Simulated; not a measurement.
The cost of calculations on C6H5NO2

C6H5NO2 (SMILES COc1cocc1C#N) has 14 atoms, and is taken here as neutral and with spin multiplicity 1. A run at the CCSD(T)/def2-SVP level (151 basis functions) took 3.3 min, on 2 threads of an AMD EPYC (Zen 3). Every run below took under five minutes.

Neighbour distances: C–O 1.34 to 1.42 Å, C–N 1.17 Å, C–C 1.37 to 1.45 Å, C–H 1.09 to 1.10 Å. Single points, computed with an electronic-structure code. Each one ran with 2 threads of an AMD EPYC (Zen 3).

Method   Basis                       Energy (hartree)  Correlation energy (hartree)  Wall time  Notes
MP2      def2-TZVPP (349 functions)  −435.99208        −1.59388                      63 s       9 frozen orbitals
CCSD(T)  def2-SVP (151 functions)    −435.28398        −1.38663                      3.3 min    9 frozen orbitals

No cost ratio is given, since the runs differ in settings.

Another geometry was used too. Neighbour distances: C–O 1.33 to 1.41 Å, C–N 1.15 Å, C–C 1.37 to 1.44 Å, C–H 1.07 to 1.09 Å. Single point, computed with an electronic-structure code. Settings: def2-SVP (151 functions); no search from other starts. r²SCAN-D4 took 5.7 s on 2 threads of an AMD EPYC (Zen 3). Result: energy −436.22036 hartree, HOMO–LUMO gap 4.42 eV.

The CCSD(T)/def2-SVP run was launched with:
    dft run input.yaml --threads 2 --pin off --max-ram 5220MiB --events-out events.jsonl --progress --plain --runs-dir runs

Each time is the wall time of a single run on a shared host, where other jobs can slow it. The program was a development build of December 2026, and later builds may differ in speed. Unless noted, its times include a search for a lower state from other starts. Results belong to these settings; their convergence is not shown here.
